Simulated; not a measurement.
# How long does HSE06 take for Si47C48SbH?

The system is a supercell of composition Si47C48SbH. A run at the HSE06 level (97 atoms, 1×1×1 shifted k mesh) took 6.7 min, on 7 threads of an Arm Neoverse V2. Every run below took under ten minutes.

Cell: 97 atoms, edges of 9.234, 10.663 and 10.076 Å, angles of 90°, 10.23 Å³ per atom. Single points with forces, populations and analysis of states, computed with an electronic-structure code. Settings: a 1×1×1 shifted k mesh; no spin polarisation; symmetry off. Each run used 7 threads of an Arm Neoverse V2.

| Method | Basis | Gap (eV) | Largest force (eV/Å) | Wall time |
| --- | --- | --- | --- | --- |
| r²SCAN | PAW, 500 eV | 2.66 | 0.220 | 71 s |
| HSE06 | PAW, 420 eV | – | 0.167 | 6.7 min |

No ratio is drawn from the two times, since the runs differ in settings. At one k point in this cell, the results of HSE06 may be off.

The HSE06 run was launched with `dft run in.yaml --threads 7 --pin off --max-ram 26600MiB --runs-dir r --events-out ev --progress --plain`.

Each time is the wall time of a single run on a host shared with other jobs, which makes it rough. The times of the program are those of a development build of December 2026. Gaps lie between the cell's highest filled and lowest empty level on the k mesh. Results belong to these settings; their convergence is not shown here.
